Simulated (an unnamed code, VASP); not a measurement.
In8Al8As8P8 at 3 levels of theory: results, times and hardware

The system is an interface cell of composition In8Al8As8P8. A run at the HSE06 level (32 atoms, 4×4×1 k mesh) needed 52 s in the unnamed code, on one NVIDIA H100 GPU and 4 threads of an AMD EPYC 7R13 (Zen 3).

Cell: 32 atoms, edges of 4.156, 4.156 and 45.301 Å, angles of 90°. Single points with forces, populations and analysis of states, run with the unnamed code. Settings: a 4×4×1 k mesh; no spin polarisation. Each one ran with one NVIDIA H100 GPU and 4 threads of an AMD EPYC 7R13 (Zen 3).

Method  Basis        Gap (eV)  Largest force (eV/Å)  Wall time
r²SCAN  PAW, 500 eV  1.37      0.077                 6.0 s
HSE06   PAW, 420 eV  1.69      0.031                 52 s

No cost ratio is given, since the runs differ in settings.

Another structure of this composition: 32 atoms, edges of 4.050, 5.728 and 33.460 Å, angles of 90°. Single point with forces and stress, run with VASP 6.6.1. Settings: plane waves to 400 eV with PAW (Al, As, In_d, P); a 6×6×1 k mesh; no spin polarisation. PBE result: gap 0.86 eV, largest force 0.019 eV/Å.

The HSE06 run was launched with:
    dft run in.yaml --threads 4 --pin off --max-ram 42750MiB --runs-dir r --events-out ev --progress --plain --backend cuda --devices 0, --max-vram 37GiB

Times are wall-clock times, each measured once on a host shared with other jobs, which makes it rough. Other jobs may have used the GPU too. The unnamed code was a development build of December 2026, and later builds may differ in speed. Gaps lie between the cell's highest filled and lowest empty level on the k mesh. Results belong to these settings; their convergence is not shown here.
